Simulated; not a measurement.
# BSi2H6F: results and run times by method

BSi2H6F has 10 atoms, and is taken here as neutral and with spin multiplicity 1. A run at the r²SCAN-D4/def2-SVP level (94 basis functions) needed 2.8 s, on 1 thread of an Arm Neoverse V2. Every run below took under ten seconds.

Neighbour distances: Si–F 1.62 Å, B–Si 1.97 Å, Si–H 1.45 to 1.46 Å, B–H 1.20 to 1.21 Å. No bond of normal length joins BSiH3 and SiH3F, which come within 2.68 Å. Single points, computed with an electronic-structure code. Each one ran with 1 thread of an Arm Neoverse V2.

| Method | Basis | Energy (hartree) | Wall time | Notes |
| --- | --- | --- | --- | --- |
| r²SCAN-D4 | def2-SVP (94 functions) | −706.79997 | 2.8 s | no search from other starts |
| HF | STO-3G (34 functions) | −696.99195 | 0.20 s |  |

No ratio is drawn from the two times, since the runs differ in settings.

The r²SCAN-D4/def2-SVP run was launched with `dft run input.yaml --threads 1 --pin off --max-ram 2610MiB --events-out events.jsonl --progress --plain --runs-dir runs`.

Each time is the wall time of a single run on a host shared with other jobs, which makes it rough. The times of the program are those of a development build of December 2026. Unless noted, its times include a search for a lower state from other starts. Results belong to these settings; their convergence is not shown here.
